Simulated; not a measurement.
# The cost of calculations on C2H4BF

C2H4BF has 8 atoms, and is taken here as neutral and with spin multiplicity 1. A run at the CCSD(T)/def2-TZVPP level (180 basis functions) finished in 41 s, on 2 threads of an Arm Neoverse V1.

Neighbour distances include: C–F 1.32 Å, C–C 1.33 Å, B–C 1.52 Å, C–H 1.09 Å. Single points, run with an electronic-structure code. Settings: def2-TZVPP (180 functions). Hardware for each run: 2 threads of an Arm Neoverse V1.

| Method | Energy (hartree) | Correlation energy (hartree) | HOMO–LUMO gap (eV) | Wall time | Notes |
| --- | --- | --- | --- | --- | --- |
| PBE-D4 | −203.10622 | – | – | 1.6 s |  |
| r²SCAN-D4 | −203.24041 | – | – | 3.1 s |  |
| B3LYP-D4 | −203.36805 | – | – | 2.3 s |  |
| PBE0-D4 | −203.12058 | – | 6.44 | 2.2 s |  |
| ωB97M-V | −203.27020 | – | – | 7.0 s |  |
| CCSD(T) | −202.95310 | −0.72094 | – | 41 s | 4 frozen orbitals |

With matching settings and hardware, r²SCAN-D4 took about 1.9 times as long as PBE-D4, ωB97M-V about 4.2 times and CCSD(T) about 25 times.

The CCSD(T) run was launched with `dft run in.yaml --threads 2 --pin off --events-out ev --progress --plain --max-ram 4352MiB`.

Times are wall-clock times, each measured once on a shared host, where other jobs can slow it. The program was a development build of December 2026, and later builds may differ in speed. Unless noted, its times include a search for a lower state from other starts. Results belong to these settings; their convergence is not shown here.
